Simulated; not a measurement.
# Timings for CH2BTe: PBE, CCSD(T) and more

CH2BTe (SMILES B1[CH+][Te]1) has 5 atoms, and is taken here with a charge of +1 and with spin multiplicity 1. A run at the CCSD(T)/def2-TZVPP level (140 basis functions) finished in 22 s, on 2 threads of an Arm Neoverse V2. Every run below took under a minute.

Neighbour distances include: C–Te 1.99 Å, B–Te 2.18 Å, B–C 1.46 Å, C–H 1.08 Å. Single points, run with an electronic-structure code. Settings: def2-TZVPP (140 functions); core potential. Each one ran with 2 threads of an Arm Neoverse V2.
- PBE-D4: 1.4 s; energy −331.76365 hartree
- r²SCAN-D4: 3.0 s; energy −331.92052 hartree
- B3LYP-D4: 1.9 s; energy −331.95601 hartree
- PBE0-D4: 1.6 s; energy −331.78424 hartree, HOMO–LUMO gap 3.93 eV
- ωB97M-V: 6.5 s; energy −331.79634 hartree
- CCSD(T) (6 frozen orbitals): 22 s; energy −331.12457 hartree, correlation energy −0.71571 hartree

At the same numerical settings on the same kind of machine, r²SCAN-D4 took about 2.1 times as long as PBE-D4, ωB97M-V about 4.7 times and CCSD(T) about 15 times.

The CCSD(T) run was launched with `dft run in.yaml --threads 2 --pin off --events-out ev --progress --plain --max-ram 4352MiB`.

Each time is the wall time of a single run on a shared host, where other jobs can slow it. The program was a development build of December 2026, and later builds may differ in speed. Unless noted, its times include a search for a lower state from other starts. The results hold for the settings shown, and need not be converged.
